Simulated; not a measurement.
# The cost of calculations on C4Si4

C4Si4 has 8 atoms, and is taken here as neutral and with spin multiplicity 3, which need not be its ground state. A run at the PBE0-D4/def2-TZVPD level (320 basis functions) finished in 1.7 min, on 4 threads of an Arm Neoverse V2. Every run below took under five minutes.

Neighbour distances: Si–Si 2.35 to 2.55 Å, Si–C 1.74 to 1.92 Å, C–C 1.28 to 1.35 Å. Single points, run with an electronic-structure code. Settings: def2-TZVPD (320 functions); unrestricted; no search from other starts. Each run used 4 threads of an Arm Neoverse V2.

| Method | Energy (hartree) | Wall time | Notes |
| --- | --- | --- | --- |
| PBE-D4 | −1309.45007 | 14 s | started from an earlier run |
| PBE0-D4 | −1309.52441 | 1.7 min |  |

No cost ratio is given, since the runs differ in settings.

The PBE0-D4 run was launched with `dft run in.yaml --threads 4 --pin off --events-out ev --progress --plain --max-ram 4787MiB`.

Each time is the wall time of a single run on a host shared with other jobs, which makes it rough. The program was a development build of December 2026, and later builds may differ in speed. Results belong to these settings; their convergence is not shown here.
